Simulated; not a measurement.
# How long does B2PLYP take for C3H9AsBNZn?

C3H9AsBNZn has 16 atoms, and is taken here with a charge of +1 and with spin multiplicity 2. A run at the B2PLYP/6-31G level (117 basis functions) took 62 s, on 2 threads of an AMD EPYC 7R13 (Zen 3).

Neighbour distances include: Zn–As 2.82 Å, As–N 1.87 Å, B–As 2.09 Å, Zn–N 1.84 Å. Single points with forces, run with an electronic-structure code. Settings: unrestricted.

| Method | Basis | Energy (hartree) | Wall time | Hardware | Notes |
| --- | --- | --- | --- | --- | --- |
| RPBE | cc-pVTZ (387 functions) | −4214.31107 | 18 s | 1 × NVIDIA H100 + 2 threads, AMD EPYC 7R13 (Zen 3) | no search from other starts |
| B2PLYP | 6-31G (117 functions) | −4212.55110 | 62 s | 2 threads, AMD EPYC 7R13 (Zen 3) | 19 frozen orbitals |

No cost ratio is given, since the runs differ in hardware and settings. A busy host probably lengthened the run of RPBE/cc-pVTZ.

The B2PLYP/6-31G run was launched with `dft run in.yaml --threads 2 --pin off --events-out ev --progress --plain --max-ram 32768MiB --backend cpu`.

Times are wall-clock times, each measured once on a shared host, where other jobs can slow it. Other jobs may have used the GPU too. The times of the program are those of a development build of December 2026. Unless noted, its times include a search for a lower state from other starts. The results hold for the settings shown, and need not be converged.
